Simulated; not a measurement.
# Timings for SiNH2F: PBE, CCSD(T) and more

SiNH2F has 5 atoms, and is taken here as neutral and with spin multiplicity 1. A run at the CCSD(T)/def2-SVP level (56 basis functions) needed 0.95 s, on 1 thread of an Arm Neoverse V2. Every run below took under ten seconds.

Neighbour distances: Si–F 1.61 Å, Si–N 1.58 Å, Si–H 1.48 Å, N–H 1.01 Å. Single points, computed with an electronic-structure code. Settings: def2-SVP (56 functions). Each run used 1 thread of an Arm Neoverse V2.

| Method | Energy (hartree) | Correlation energy (hartree) | Wall time | Notes |
| --- | --- | --- | --- | --- |
| BLYP | −445.06569 | – | 0.72 s |  |
| PBE | −444.78085 | – | 0.72 s |  |
| r²SCAN | −444.99047 | – | 1.8 s |  |
| HF | −443.77437 | – | 0.26 s |  |
| B3LYP | −445.10785 | – | 0.86 s |  |
| CAM-B3LYP | −445.04393 | – | 1.0 s |  |
| ωB97M-V | −445.02240 | – | 3.9 s |  |
| B2PLYP | −444.83694 | – | 1.3 s | 7 frozen orbitals |
| MP2 | −444.22465 | −0.45028 | 0.32 s | 7 frozen orbitals |
| RPA@PBE | −444.43709 | −0.69637 | 1.4 s | 7 frozen orbitals |
| CCSD(T) | −444.25367 | −0.47929 | 0.95 s | 7 frozen orbitals |

On like hardware and at like settings, CAM-B3LYP took about 0.59 times as long as r²SCAN, B2PLYP about 0.76 times and RPA@PBE about 0.81 times. A ratio under one can come from fewer iterations or a quieter host. No ratio to r²SCAN is drawn for the other higher levels, because of different settings or a very short run. MP2 gives 94 % of the correlation energy of CCSD(T).

The CCSD(T) run was launched with `dft run job.yaml --threads 1 --pin off --max-ram 3480MiB --events-out events.jsonl --progress --plain --runs-dir runs`.

Each time is the wall time of a single run on a shared host, where other jobs can slow it. The times of the program are those of a development build of December 2026. Unless noted, its times include a search for a lower state from other starts. The results hold for the settings shown, and need not be converged.
